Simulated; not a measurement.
# The cost of calculations on C4H9PSi

C4H9PSi (SMILES P[SiH2]C1=CCC1) has 15 atoms, and is taken here as neutral and with spin multiplicity 1. A run at the r²SCAN-D4/def2-SVP level (137 basis functions) finished in 2.9 s, on 4 threads of an Arm Neoverse N1.

Neighbour distances include: Si–P 2.25 Å, Si–C 1.87 Å, C–C 1.34 to 1.55 Å, P–H 1.38 Å. Single points, computed with an electronic-structure code. Hardware for each run: 4 threads of an Arm Neoverse N1.
- r²SCAN-D4 (def2-SVP, 137 functions; no search from other starts): 2.9 s; energy −788.16781 hartree
- HF (STO-3G, 47 functions): 0.26 s; energy −777.33802 hartree

No ratio is drawn from the two times, since the runs differ in settings.

The r²SCAN-D4/def2-SVP run was launched with `dft run input.yaml --threads 4 --pin off --max-ram 7830MiB --events-out events.jsonl --progress --plain --runs-dir runs`.

Times are wall-clock times, each measured once on a shared host, where other jobs can slow it. The program was a development build of December 2026, and later builds may differ in speed. Unless noted, its times include a search for a lower state from other starts. The results hold for the settings shown, and need not be converged.
